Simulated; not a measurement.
# SiH2TeO at 6 levels of theory: results, times and hardware

SiH2TeO has 5 atoms, and is taken here as neutral and with spin multiplicity 1. A run at the CCSD(T)/def2-TZVPP level (151 basis functions) took 12 s, on 2 threads of an Intel Xeon 6975P-C (Granite Rapids). Every run below took under a minute.

Neighbour distances include: Si–Te 2.60 Å, Te–O 2.13 Å, Si–O 1.87 Å, Si–H 1.53 Å. Single points, computed with an electronic-structure code. Settings: def2-TZVPP (151 functions); core potential. Each run used 2 threads of an Intel Xeon 6975P-C (Granite Rapids).

| Method | Energy (hartree) | Correlation energy (hartree) | HOMO–LUMO gap (eV) | Wall time | Notes |
| --- | --- | --- | --- | --- | --- |
| PBE-D4 | −633.72789 | – | – | 0.90 s |  |
| r²SCAN-D4 | −633.99103 | – | – | 1.6 s |  |
| B3LYP-D4 | −634.07131 | – | – | 1.1 s |  |
| PBE0-D4 | −633.76305 | – | 2.98 | 1.1 s |  |
| ωB97M-V | −633.88410 | – | – | 3.5 s |  |
| CCSD(T) | −632.79543 | −0.83340 | – | 12 s | 10 frozen orbitals |

With matching settings and hardware, ωB97M-V took about 2.1 times as long as r²SCAN-D4, and CCSD(T) about 7.3 times.

The CCSD(T) run was launched with `dft run in.yaml --threads 2 --pin off --events-out ev --progress --plain --max-ram 4352MiB`.

Times are wall-clock times, each measured once on a shared host, where other jobs can slow it. The times of the program are those of a development build of December 2026. Unless noted, its times include a search for a lower state from other starts. The results hold for the settings shown, and need not be converged.
